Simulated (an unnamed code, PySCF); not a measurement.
What PBE and CCSD(T) cost for C7H18O3Si

C7H18O3Si (SMILES CCO[Si](C)(OCC)OCC) has 29 atoms, and is taken here as neutral and with spin multiplicity 1. A run at the CCSD(T)/def2-TZVPP level (604 basis functions) needed 20 min in the unnamed code, on one NVIDIA H100 GPU and 5 threads of an AMD EPYC 7R13 (Zen 3).

Neighbour distances include: Si–O 1.63 Å, Si–C 1.86 Å, C–O 1.41 Å, C–C 1.51 Å. Single points, run with the unnamed code. Each one ran with one NVIDIA H100 GPU and 5 threads of an AMD EPYC 7R13 (Zen 3).

Method     Basis                        Energy (hartree)  Correlation energy (hartree)  HOMO–LUMO gap (eV)  Dipole (D)  Wall time  Notes
PBE-D4     def2-TZVPP (604 functions)   −792.34385        –                             6.61                1.18        9.0 s      also forces
r²SCAN-D4  def2-TZVPP (604 functions)   −792.81146        –                             7.62                1.20        11 s       also forces
B3LYP-D4   def2-TZVPP (604 functions)   −793.18993        –                             8.35                1.25        12 s       also forces
PBE0-D4    def2-TZVPP (604 functions)   −792.42569        –                             8.88                –           29 s
ωB97X-V    def2-TZVPP (604 functions)   −792.92118        –                             13.14               –           10 s
B2PLYP     def2-TZVPP (604 functions)   −792.58289        –                             –                   –           8.0 s      15 frozen orbitals
MP2        def2-QZVPP (1180 functions)  −791.67970        −2.18677                      –                   –           49 s       15 frozen orbitals
CCSD(T)    def2-TZVPP (604 functions)   −791.67643        −2.21733                      –                   –           20 min     15 frozen orbitals

No ratio to PBE-D4/def2-TZVPP is drawn for the higher levels, because of different settings or a GPU on a shared host. A busy host probably lengthened the run of CCSD(T)/def2-TZVPP.

Another geometry was used too. Neighbour distances include: Si–O 1.62 to 1.64 Å, Si–C 1.90 Å, C–O 1.40 to 1.41 Å, C–C 1.52 Å. NMR calculations, computed with PySCF 2.14.0 (with in-house routines). Settings: 6-31G* (194 functions); density fitting. Hardware for each run: 1 thread of an Intel Xeon 6975P-C (Granite Rapids).

Method  Mean C shielding (ppm)  Mean H shielding (ppm)  HOMO–LUMO gap (eV)  Notes
OPBE    161.8                   30.33                   7.66
PBE0    162.9                   30.34                   9.78                also field gradients

The CCSD(T)/def2-TZVPP run was launched with:
    dft run in.yaml --threads 5 --pin off --events-out ev --progress --plain --max-ram 66560MiB --backend cuda --devices 0, --max-vram 37GiB

Each time is the wall time of a single run on a shared host, where other jobs can slow it. Other jobs may have used the GPU too. The unnamed code was a development build of December 2026, and later builds may differ in speed. Unless noted, its times include a search for a lower state from other starts. The results hold for the settings shown, and need not be converged.
